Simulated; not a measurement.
# How long does CCSD(T) take for C2H7BFGa?

C2H7BFGa (SMILES [BH2][GaH][CH2]CF) has 12 atoms, and is taken here as neutral and with spin multiplicity 1. A run at the CCSD(T)/def2-TZVPP level (270 basis functions) needed 6.6 min, on 4 threads of an Arm Neoverse V1. Every run below took under ten minutes.

Neighbour distances include: Ga–C 2.02 Å, Ga–B 2.07 Å, C–F 1.44 Å, C–C 1.50 Å. Single points, run with an electronic-structure code. Hardware for each run: 4 threads of an Arm Neoverse V1.

| Method | Basis | Energy (hartree) | Correlation energy (hartree) | HOMO–LUMO gap (eV) | Dipole (D) | Wall time | Notes |
| --- | --- | --- | --- | --- | --- | --- | --- |
| PBE-D4 | def2-TZVPP (270 functions) | −2129.45414 | – | 3.04 | 1.94 | 3.5 s | also forces |
| r²SCAN-D4 | def2-TZVPP (270 functions) | −2129.87622 | – | 3.63 | 1.94 | 7.0 s | also forces |
| B3LYP-D4 | def2-TZVPP (270 functions) | −2130.07366 | – | 4.76 | 1.94 | 7.0 s | also forces |
| PBE0-D4 | def2-TZVPP (270 functions) | −2129.51548 | – | 5.16 | – | 4.3 s |  |
| ωB97X-V | def2-TZVPP (270 functions) | −2129.76033 | – | 9.65 | – | 11 s |  |
| B2PLYP | def2-TZVPP (270 functions) | −2129.47165 | – | – | – | 8.0 s | 13 frozen orbitals |
| MP2 | def2-QZVPP (527 functions) | −2128.48693 | −1.22740 | – | – | 39 s | 13 frozen orbitals |
| CCSD(T) | def2-TZVPP (270 functions) | −2128.21264 | −1.00226 | – | – | 6.6 min | 13 frozen orbitals |

At the same numerical settings on the same kind of machine, r²SCAN-D4/def2-TZVPP took about 2.0 times as long as PBE-D4/def2-TZVPP, and B3LYP-D4/def2-TZVPP about 2.0 times. No ratio to PBE-D4/def2-TZVPP is drawn for the other higher levels, since the runs differ in settings.

Neighbour distances at the start include: Ga–C 2.05 Å, Ga–B 2.06 Å, C–F 1.47 Å, C–C 1.50 Å. Geometry optimisations, run with an electronic-structure code.

| Method | Basis | Energy (hartree) | Correlation energy (hartree) | Dipole (D) | Wall time | Hardware |
| --- | --- | --- | --- | --- | --- | --- |
| PBE0-D4 | def2-TZVP (214 functions) | −2129.51352 | – | 1.92 | 97 s | 4 threads, Arm Neoverse V1 |
| MP2 | def2-SVP | −2127.48634 | −0.76296 | – | 6.7 min | 1 thread, Arm Neoverse N1 |

No cost ratio is given, since the runs differ in hardware and settings.

The CCSD(T)/def2-TZVPP run was launched with `dft run in.yaml --threads 4 --pin off --events-out ev --progress --plain --max-ram 10444MiB`.

Times are wall-clock times, each measured once on a shared host, where other jobs can slow it. The times of the program are those of a development build of December 2026. Unless noted, its times include a search for a lower state from other starts. Results belong to these settings; their convergence is not shown here.
